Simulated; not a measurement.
# How long does ωB97M-V take for BSbH3?

BSbH3 (SMILES [BH2][SbH]) has 5 atoms, and is taken here as neutral and with spin multiplicity 2. A geometry optimisation at the ωB97M-V/def2-TZVP level (99 basis functions) took 46 s, on 1 thread of an Intel Xeon Platinum 8488C (Sapphire Rapids). Every run below took under a minute.

Neighbour distances at the start: B–Sb 2.23 Å, Sb–H 1.74 Å, B–H 1.21 to 1.22 Å. Geometry optimisation, run with an electronic-structure code. Settings: def2-TZVP (99 functions); unrestricted; core potential. ωB97M-V took 46 s on 1 thread of an Intel Xeon Platinum 8488C (Sapphire Rapids). Result: energy −266.78921 hartree, dipole 0.15 D.

Neighbour distances at the start: B–Sb 2.16 Å, Sb–H 1.72 Å, B–H 1.17 Å. Geometry optimisation, run with an electronic-structure code. Settings: def2-SVP (55 functions); unrestricted; core potential. HF took 31 s on 1 thread of an Intel Xeon at 2.5 GHz (Skylake/Cascade Lake). Result: energy −265.62219 hartree, dipole 0.51 D.

The ωB97M-V/def2-TZVP run was launched with `dft run input.yaml --threads 1 --pin off --max-ram 2560MiB --backend cpu --events-out ev --progress --plain --runs-dir out`.

Times are wall-clock times, each measured once on a shared host, where other jobs can slow it. The program was a development build of December 2026, and later builds may differ in speed. Unless noted, its times include a search for a lower state from other starts. Results belong to these settings; their convergence is not shown here.
